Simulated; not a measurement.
# The cost of calculations on C5H2N2

C5H2N2 (SMILES N#CC1=C(C#N)C1) has 9 atoms, and is taken here as neutral and with spin multiplicity 1. A run at the r²SCAN-D4/def2-SVP level (108 basis functions) needed 1.5 s, on 2 threads of an Intel Xeon at 2.7 GHz.

Neighbour distances: C–N 1.15 Å, C–C 1.32 to 1.50 Å, C–H 1.08 Å. Single points, run with an electronic-structure code. Hardware for each run: 2 threads of an Intel Xeon at 2.7 GHz.
- r²SCAN-D4 (def2-SVP, 108 functions; no search from other starts): 1.5 s; energy −300.70226 hartree
- HF (STO-3G, 37 functions): 0.22 s; energy −295.49848 hartree

No ratio is drawn from the two times, since the runs differ in settings.

The r²SCAN-D4/def2-SVP run was launched with `dft run input.yaml --threads 2 --pin off --max-ram 4350MiB --events-out events.jsonl --progress --plain --runs-dir runs`.

Each time is the wall time of a single run on a host shared with other jobs, which makes it rough. The program was a development build of December 2026, and later builds may differ in speed. Unless noted, its times include a search for a lower state from other starts. Results belong to these settings; their convergence is not shown here.
